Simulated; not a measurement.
AlH2Se at 6 levels of theory: results, times and hardware

AlH2Se has 4 atoms, and is taken here as neutral and with spin multiplicity 2. A run at the CCSD(T)/def2-TZVPP level (118 basis functions) needed 15 s, on 2 threads of an Arm Neoverse V1. Every run below took under a minute.

Neighbour distances: Al–Se 2.30 Å, Al–H 1.58 Å. Single points, run with an electronic-structure code. Settings: def2-TZVPP (118 functions); unrestricted. Each run used 2 threads of an Arm Neoverse V1.

Method     Energy (hartree)  Correlation energy (hartree)  Wall time  Notes
PBE-D4     −2644.68413       –                             6.0 s
r²SCAN-D4  −2645.14696       –                             13 s
B3LYP-D4   −2645.25345       –                             3.9 s
PBE0-D4    −2644.78696       –                             5.5 s
ωB97M-V    −2645.02970       –                             25 s
CCSD(T)    −2643.31213       −0.35555                      15 s       14 frozen orbitals

No ratio to PBE-D4 is drawn for the higher levels, because of different settings or searches for a lower state.

The CCSD(T) run was launched with:
    dft run in.yaml --threads 2 --pin off --events-out ev --progress --plain --max-ram 4352MiB

Each time is the wall time of a single run on a shared host, where other jobs can slow it. The program was a development build of December 2026, and later builds may differ in speed. Unless noted, its times include a search for a lower state from other starts. Results belong to these settings; their convergence is not shown here.
